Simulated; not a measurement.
# Ga16GeN15 at 4 levels of theory: results, times and hardware

The system is a supercell of composition Ga16GeN15 with a charge of +1 per cell. A run at the HSE06 level (32 atoms, 1×1×1 shifted k mesh) took 2.0 min, on 8 threads of an Arm Neoverse V1, building on an earlier run.

Cell: 32 atoms, edges of 6.437, 6.437 and 10.487 Å, angles of 90°, 90° and 120°, 11.76 Å³ per atom. Single points with forces, computed with an electronic-structure code. Settings: a 1×1×1 shifted k mesh; spin-polarised; total moment held. Hardware for each run: 8 threads of an Arm Neoverse V1.
- LDA (plane waves to 420 eV with PAW (an earlier set)): 6.6 s; gap 0.27 eV, largest force 0.131 eV/Å, net moment 2.00 μB
- PBE (plane waves to 550 eV with PAW (an earlier set)): 9.3 s; gap 0.45 eV, largest force 0.020 eV/Å, net moment 2.00 μB
- r²SCAN (plane waves to 500 eV with PAW (an earlier set)): 14 s; gap 0.80 eV, largest force 0.221 eV/Å, net moment 2.00 μB
- HSE06 (plane waves to 420 eV with PAW (an earlier set); started from an earlier run; also populations, field gradients and analysis of states): 2.0 min; gap 1.52 eV, largest force 0.317 eV/Å, net moment 2.00 μB

No ratio to PBE is drawn for r²SCAN or HSE06, since the runs differ in settings. From LDA to HSE06 the gap goes from 0.27 to 1.52 eV. At one k point in this cell, the results of HSE06 may be off.

The HSE06 run was launched with `dft run input.yaml --threads 8 --pin off --max-ram 18841MiB --backend cpu --events-out ev --progress --plain --runs-dir out`.

Times are wall-clock times, each measured once on a host shared with other jobs, which makes it rough. The times of the program are those of a development build of December 2026. With spin, its times can include a search for a lower state. Gaps lie between the cell's highest filled and lowest empty level on the k mesh. The 1×1×1 mesh is coarse, and a denser one would cost more. Results belong to these settings; their convergence is not shown here.
